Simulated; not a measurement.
C2H3LiOZn: results and run times by method

C2H3LiOZn has 8 atoms, and is taken here as neutral and with spin multiplicity 1. A run at the r²SCAN-D4/def2-SVP level (97 basis functions) took 1.3 s, on 1 thread of an AMD EPYC 9R45 (Zen 5). Every run below took under ten seconds.

Neighbour distances include: Zn–C 2.15 Å, Li–Zn 2.74 Å, C–O 1.22 Å, C–C 1.31 Å. Single points, run with an electronic-structure code. Hardware for each run: 1 thread of an AMD EPYC 9R45 (Zen 5).

Method     Basis                    Energy (hartree)  Wall time  Notes
r²SCAN-D4  def2-SVP (97 functions)  −1939.60214       1.3 s      no search from other starts
HF         STO-3G (41 functions)    −1914.89395       0.54 s

No cost ratio is given, since the runs differ in settings.

The r²SCAN-D4/def2-SVP run was launched with:
    dft run input.yaml --threads 1 --pin off --max-ram 2610MiB --events-out events.jsonl --progress --plain --runs-dir runs

Each time is the wall time of a single run on a host shared with other jobs, which makes it rough. The program was a development build of December 2026, and later builds may differ in speed. Unless noted, its times include a search for a lower state from other starts. Results belong to these settings; their convergence is not shown here.
